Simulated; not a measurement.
# The cost of calculations on C5H12O3W

C5H12O3W has 21 atoms, and is taken here as neutral and with spin multiplicity 1. A run at the RPA@PBE/def2-TZVP level (360 basis functions) needed 44 s, on 4 threads of an Arm Neoverse N1, building on an earlier run. Every run below took under a minute.

Neighbour distances include: W–O 1.91 Å, W–C 1.77 Å, C–O 1.41 Å, C–C 1.48 Å. Single points, run with an electronic-structure code. Settings: def2-TZVP (360 functions); no search from other starts; core potential; started from an earlier run. Hardware for each run: 4 threads of an Arm Neoverse N1.

| Method | Energy (hartree) | Correlation energy (hartree) | HOMO–LUMO gap (eV) | Dipole (D) | Wall time | Notes |
| --- | --- | --- | --- | --- | --- | --- |
| PBE-D4 | −490.32514 | – | 4.19 | 1.49 | 13 s | also forces |
| r²SCAN-D4 | −490.57934 | – | 4.56 | – | 21 s |  |
| PBE0-D4 | −490.27694 | – | 6.24 | – | 20 s |  |
| ωB97X-V | −490.58517 | – | 10.35 | – | 46 s |  |
| PBE-QIDH | −490.07185 | – | – | – | 39 s | 8 frozen orbitals |
| MP2 | −489.49854 | −1.99892 | – | – | 32 s | 8 frozen orbitals |
| RPA@PBE | −490.41373 | −3.04363 | – | – | 44 s | 8 frozen orbitals |

No ratio to PBE-D4 is drawn for the higher levels, since the runs differ in settings.

The RPA@PBE run was launched with `dft run in.yaml --threads 4 --pin off --events-out ev --progress --plain --max-ram 4787MiB`.

Times are wall-clock times, each measured once on a host shared with other jobs, which makes it rough. The times of the program are those of a development build of December 2026. Results belong to these settings; their convergence is not shown here.
